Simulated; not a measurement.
The cost of calculations on CH3BSe

CH3BSe has 6 atoms, and is taken here with a charge of +1 and with spin multiplicity 2. A run at the CCSD(T)/def2-TZVPP level (152 basis functions) took 76 s, on 2 threads of an AMD EPYC 7B13 (Zen 3). Every run below took under five minutes.

Neighbour distances include: C–Se 2.02 Å, B–Se 1.88 Å, B–C 1.53 Å, C–H 1.09 Å. Single points, computed with an electronic-structure code. Settings: unrestricted. Each one ran with 2 threads of an AMD EPYC 7B13 (Zen 3).

Method     Basis                       Energy (hartree)  Correlation energy (hartree)  Wall time  Notes
PBE-D4     def2-TZVPP (152 functions)  −2465.51935       –                             3.5 s
r²SCAN-D4  def2-TZVPP (152 functions)  −2465.92076       –                             7.5 s
B3LYP-D4   def2-TZVPP (152 functions)  −2466.01902       –                             4.8 s
PBE0-D4    def2-TZVPP (152 functions)  −2465.60664       –                             4.3 s
ωB97M-V    def2-TZVPP (152 functions)  −2465.80276       –                             11 s
B2PLYP     def2-TZVPP (152 functions)  −2465.52978       –                             9.0 s      11 frozen orbitals
MP2        def2-QZVPP (293 functions)  −2464.69639       −0.80518                      23 s       11 frozen orbitals
CCSD(T)    def2-TZVPP (152 functions)  −2464.37844       −0.53747                      76 s       11 frozen orbitals

No ratio to PBE-D4/def2-TZVPP is drawn for the higher levels, because of different settings or searches for a lower state.

The CCSD(T)/def2-TZVPP run was launched with:
    dft run in.yaml --threads 2 --pin off --events-out ev --progress --plain --max-ram 4352MiB

Each time is the wall time of a single run on a host shared with other jobs, which makes it rough. The times of the program are those of a development build of December 2026. Unless noted, its times include a search for a lower state from other starts. Results belong to these settings; their convergence is not shown here.
